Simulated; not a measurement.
# Timings for Al16N15F: r²SCAN and HSE06

The system is a supercell of composition Al16N15F with a charge of −1 per cell. A run at the HSE06 level (32 atoms, 1×1×1 shifted k mesh) took 14 s, on one NVIDIA H100 GPU and 4 threads of an AMD EPYC 7R13 (Zen 3). Every run below took under a minute.

Cell: 32 atoms, edges of 6.228, 6.228 and 9.967 Å, angles of 90°, 90° and 120°, 10.46 Å³ per atom. Single points with forces, populations and analysis of states, computed with an electronic-structure code. Settings: a 1×1×1 shifted k mesh; spin-polarised; symmetry off.
- r²SCAN (plane waves to 500 eV with PAW): 24 s on 4 threads of an AMD EPYC 7R13 (Zen 3); gap 1.48 eV, largest force 0.234 eV/Å, net moment 1.00 μB
- HSE06 (plane waves to 420 eV with PAW): 14 s on one NVIDIA H100 GPU and 4 threads of an AMD EPYC 7R13 (Zen 3); gap 1.88 eV, largest force 0.270 eV/Å, net moment 1.00 μB

No ratio is drawn from the two times, since the runs differ in hardware and settings. At one k point in this cell, the results of HSE06 may be off.

The HSE06 run was launched with `dft run in.yaml --threads 4 --pin off --max-ram 61750MiB --runs-dir r --events-out ev --progress --plain --backend cuda --devices 0, --max-vram 37GiB`.

Times are wall-clock times, each measured once on a host shared with other jobs, which makes it rough. Other jobs may have used the GPU too. The program was a development build of December 2026, and later builds may differ in speed. With spin, its times can include a search for a lower state. Gaps lie between the cell's highest filled and lowest empty level on the k mesh. The 1×1×1 mesh is coarse, and a denser one would cost more. Results belong to these settings; their convergence is not shown here.
